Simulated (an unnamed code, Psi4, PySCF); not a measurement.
# CF3S: results and run times by method

CF3S (SMILES FC(F)(F)[S]) has 5 atoms, and is taken here as neutral and with spin multiplicity 2. A run at the CCSD(T)/def2-QZVPP level (298 basis functions) needed 25 s in the unnamed code, on one NVIDIA H100 GPU and 2 threads of an AMD EPYC 7R13 (Zen 3).

Neighbour distances: C–S 1.80 Å, C–F 1.33 Å. Single points, run with the unnamed code. Settings: unrestricted.

| Method | Basis | Energy (hartree) | Correlation energy (hartree) | Dipole (D) | Wall time | Hardware | Notes |
| --- | --- | --- | --- | --- | --- | --- | --- |
| BLYP-D4 | def2-TZVPP (166 functions) | −735.92056 | – | – | 8.1 s | 2 threads, AMD EPYC 7R13 (Zen 3) |  |
| revPBE-D4 | def2-TZVPP (166 functions) | −735.77035 | – | – | 8.1 s | 2 threads, AMD EPYC 7R13 (Zen 3) |  |
| B97M-V | def2-TZVPP (166 functions) | −735.73057 | – | – | 28 s | 2 threads, AMD EPYC 7R13 (Zen 3) |  |
| r²SCAN-D4 | def2-TZVPP (166 functions) | −735.77813 | – | 0.73 | 25 s | 2 threads, AMD EPYC 7R13 (Zen 3) | also forces |
| HSE06-D4 | def2-TZVPP (166 functions) | −735.46112 | – | – | 12 s | 2 threads, AMD EPYC 7R13 (Zen 3) |  |
| PBE0-D4 | def2-TZVPP (166 functions) | −735.48200 | – | – | 11 s | 2 threads, AMD EPYC 7R13 (Zen 3) |  |
| ωB97X-V | def2-TZVPP (166 functions) | −735.77014 | – | – | 24 s | 2 threads, AMD EPYC 7R13 (Zen 3) |  |
| B2PLYP | def2-TZVPP (166 functions) | −735.62797 | – | – | 13 s | 2 threads, AMD EPYC 7R13 (Zen 3) | 9 frozen orbitals |
| RPA@PBE | def2-TZVPP (166 functions) | −735.37000 | −1.59340 | – | 12 s | 2 threads, AMD EPYC 7R13 (Zen 3) | 9 frozen orbitals |
| CCSD(T) | def2-TZVPP (166 functions) | −734.94213 | −1.09445 | – | 8.0 s | 1 × NVIDIA H100 + 2 threads, AMD EPYC 7R13 (Zen 3) | 9 frozen orbitals |
| CCSD(T) | def2-QZVPP (298 functions) | −735.06237 | −1.18912 | – | 25 s | 1 × NVIDIA H100 + 2 threads, AMD EPYC 7R13 (Zen 3) | 9 frozen orbitals |

No ratio to BLYP-D4/def2-TZVPP is drawn for the higher levels, because of different hardware or settings or searches for a lower state.

Neighbour distances: C–S 1.80 Å, C–F 1.33 Å. Single points, run with Psi4 1.11. Settings: unrestricted.

| Method | Basis | Energy (hartree) | Correlation energy (hartree) | Dipole (D) | Notes |
| --- | --- | --- | --- | --- | --- |
| B3LYP | 6-31G* (79 functions) | −735.76261 | – | 0.53 | Cartesian functions |
| DSD-PBEP86 | def2-SVPD (116 functions) | −734.55774 | – | – | 9 frozen orbitals |
| MP3 | def2-SVPD (116 functions) | −734.14493 | −0.83298 | – | 9 frozen orbitals |

Another geometry was used too. Neighbour distances: C–S 1.81 Å, C–F 1.33 Å. Single points, run with PySCF 2.14.0 (with in-house routines). Settings: unrestricted; density fitting. Hardware for each run: 1 thread of an Intel Xeon Platinum 8488C (Sapphire Rapids).

| Method | Basis | Energy (hartree) | Dipole (D) |
| --- | --- | --- | --- |
| M06-L | cc-pVTZ (154 functions) | −735.85327 | 0.62 |
| ωB97X-D3(BJ) | def2-TZVP (161 functions) | −735.97792 | 0.83 |

The CCSD(T)/def2-QZVPP run was launched with `dft run in.yaml --threads 2 --pin off --events-out ev --progress --plain --max-ram 22528MiB --backend cuda --devices 0, --max-vram 18GiB`.

Times are wall-clock times, each measured once on a host shared with other jobs, which makes it rough. Other jobs may have used the GPU too. The unnamed code was a development build of December 2026, and later builds may differ in speed. Unless noted, its times include a search for a lower state from other starts. The results hold for the settings shown, and need not be converged.
